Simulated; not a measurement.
# What r²SCAN and CCSD(T) cost for C4H8BCl

C4H8BCl (SMILES C=CC(C)BCl) has 14 atoms, and is taken here as neutral and with spin multiplicity 1. A run at the CCSD(T)/def2-SVP level (128 basis functions) needed 35 s, on 2 threads of an Intel Xeon at 2.7 GHz. Every run below took under a minute.

Neighbour distances include: B–Cl 1.77 Å, C–C 1.35 to 1.53 Å, B–C 1.58 Å, C–H 1.10 to 1.11 Å. Single points, computed with an electronic-structure code. Each run used 2 threads of an Intel Xeon at 2.7 GHz.
- MP2 (def2-TZVPP, 309 functions; 10 frozen orbitals): 20 s; energy −641.36681 hartree, correlation energy −0.96650 hartree
- CCSD(T) (def2-SVP, 128 functions; 10 frozen orbitals): 35 s; energy −640.92088 hartree, correlation energy −0.87067 hartree

No ratio is drawn from the two times, since the runs differ in settings.

Another geometry was used too. Neighbour distances include: B–Cl 1.69 Å, C–C 1.32 to 1.53 Å, B–C 1.59 Å, C–H 1.08 to 1.09 Å. Single point, computed with an electronic-structure code. Settings: def2-SVP (128 functions); no search from other starts. r²SCAN-D4 took 3.6 s on 2 threads of an Intel Xeon at 2.7 GHz. Result: energy −641.87319 hartree.

The CCSD(T)/def2-SVP run was launched with `dft run input.yaml --threads 2 --pin off --max-ram 4350MiB --events-out events.jsonl --progress --plain --runs-dir runs`.

Each time is the wall time of a single run on a host shared with other jobs, which makes it rough. The program was a development build of December 2026, and later builds may differ in speed. Unless noted, its times include a search for a lower state from other starts. The results hold for the settings shown, and need not be converged.
